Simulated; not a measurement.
# What PBE and PBE0 cost for AlB3

AlB3 has 4 atoms, and is taken here with a charge of +1 and with spin multiplicity 2. A run at the PBE0-D4/def2-TZVP level (130 basis functions) needed 2.8 s, on 4 threads of an Arm Neoverse V1, building on an earlier run. Every run below took under a minute.

Neighbour distances: Al–B 2.09 Å, B–B 1.55 to 1.64 Å. Single points, computed with an electronic-structure code. Settings: def2-TZVP (130 functions); unrestricted; no search from other starts; started from an earlier run. Each one ran with 4 threads of an Arm Neoverse V1.

| Method | Energy (hartree) | Wall time | Notes |
| --- | --- | --- | --- |
| PBE-D4 | −316.22955 | 2.3 s | also forces |
| r²SCAN-D4 | −316.39648 | 7.0 s |  |
| PBE0-D4 | −316.24609 | 2.8 s |  |
| r²SCAN0-D4 | −316.37765 | 20 s |  |
| ωB97X-V | −316.38036 | 12 s |  |

No ratio to PBE-D4 is drawn for the higher levels, since the runs differ in settings. ⟨S²⟩ of the unrestricted determinant reaches 1.51, against 0.75 for a pure spin state.

The PBE0-D4 run was launched with `dft run in.yaml --threads 4 --pin off --events-out ev --progress --plain --max-ram 3916MiB`.

Each time is the wall time of a single run on a host shared with other jobs, which makes it rough. The times of the program are those of a development build of December 2026. Results belong to these settings; their convergence is not shown here.
